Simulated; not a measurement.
# Mo2H4O8 at 2 levels of theory: results, times and hardware

Mo2H4O8 has 14 atoms, and is taken here with a charge of +1 and with spin multiplicity 2. A run at the PBE0-D4/def2-TZVP level (352 basis functions) needed 22 s, on 4 threads of an Intel Xeon 6975P-C (Granite Rapids). Every run below took under a minute.

Neighbour distances include: Mo–Mo 3.71 Å, Mo–O 1.65 to 2.46 Å, O–O 1.42 to 1.45 Å, Mo–H 1.67 to 1.68 Å. Single points, computed with an electronic-structure code. Settings: def2-TZVP (352 functions); unrestricted; no search from other starts; core potential. Hardware for each run: 4 threads of an Intel Xeon 6975P-C (Granite Rapids).

| Method | Energy (hartree) | Wall time | Notes |
| --- | --- | --- | --- |
| PBE-D4 | −740.14448 | 12 s | started from an earlier run |
| PBE0-D4 | −739.93588 | 22 s |  |

No ratio is drawn from the two times, since the runs differ in settings.

The PBE0-D4 run was launched with `dft run in.yaml --threads 4 --pin off --events-out ev --progress --plain --max-ram 4787MiB`.

Each time is the wall time of a single run on a host shared with other jobs, which makes it rough. The times of the program are those of a development build of December 2026. Results belong to these settings; their convergence is not shown here.
